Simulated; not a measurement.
C2H7BSe: results and run times by method

C2H7BSe (SMILES CB(C)[SeH]) has 11 atoms, and is taken here as neutral and with spin multiplicity 1. A run at the CCSD(T)/def2-TZVPP level (239 basis functions) needed 2.0 min, on 4 threads of an Arm Neoverse V2.

Neighbour distances: B–Se 1.94 Å, B–C 1.56 to 1.57 Å, Se–H 1.47 Å, C–H 1.09 to 1.10 Å. Single points, run with an electronic-structure code. Each one ran with 4 threads of an Arm Neoverse V2.

Method     Basis                       Energy (hartree)  Correlation energy (hartree)  HOMO–LUMO gap (eV)  Dipole (D)  Wall time  Notes
LDA        def2-TZVPP (239 functions)  −2502.42326       –                             4.70                –           1.1 s
revPBE-D4  def2-TZVPP (239 functions)  −2506.70017       –                             4.81                –           1.6 s
B97M-V     def2-TZVPP (239 functions)  −2506.48787       –                             5.44                –           7.5 s
r²SCAN-D4  def2-TZVPP (239 functions)  −2506.83055       –                             5.36                1.20        4.0 s      also forces
HSE06-D4   def2-TZVPP (239 functions)  −2506.48894       –                             6.02                –           2.6 s
PBE0-D4    def2-TZVPP (239 functions)  −2506.49370       –                             6.79                –           2.4 s
ωB97X-V    def2-TZVPP (239 functions)  −2506.65911       –                             11.23               –           6.5 s
B2PLYP     def2-TZVPP (239 functions)  −2506.42181       –                             –                   –           4.3 s      12 frozen orbitals
MP2        def2-QZVPP (470 functions)  −2505.53845       −1.06686                      –                   –           18 s       12 frozen orbitals
RPA@PBE    def2-TZVPP (239 functions)  −2505.59157       −1.21832                      –                   –           4.1 s      12 frozen orbitals
CCSD(T)    def2-TZVPP (239 functions)  −2505.22606       −0.80657                      –                   –           2.0 min    12 frozen orbitals

On like hardware and at like settings, B2PLYP/def2-TZVPP took about 4.1 times as long as LDA/def2-TZVPP, RPA@PBE/def2-TZVPP about 3.9 times and CCSD(T)/def2-TZVPP about 120 times. No ratio to LDA/def2-TZVPP is drawn for r²SCAN-D4/def2-TZVPP or MP2/def2-QZVPP, since the runs differ in settings.

The CCSD(T)/def2-TZVPP run was launched with:
    dft run in.yaml --threads 4 --pin off --events-out ev --progress --plain --max-ram 10444MiB

Each time is the wall time of a single run on a shared host, where other jobs can slow it. The program was a development build of December 2026, and later builds may differ in speed. Unless noted, its times include a search for a lower state from other starts. Results belong to these settings; their convergence is not shown here.
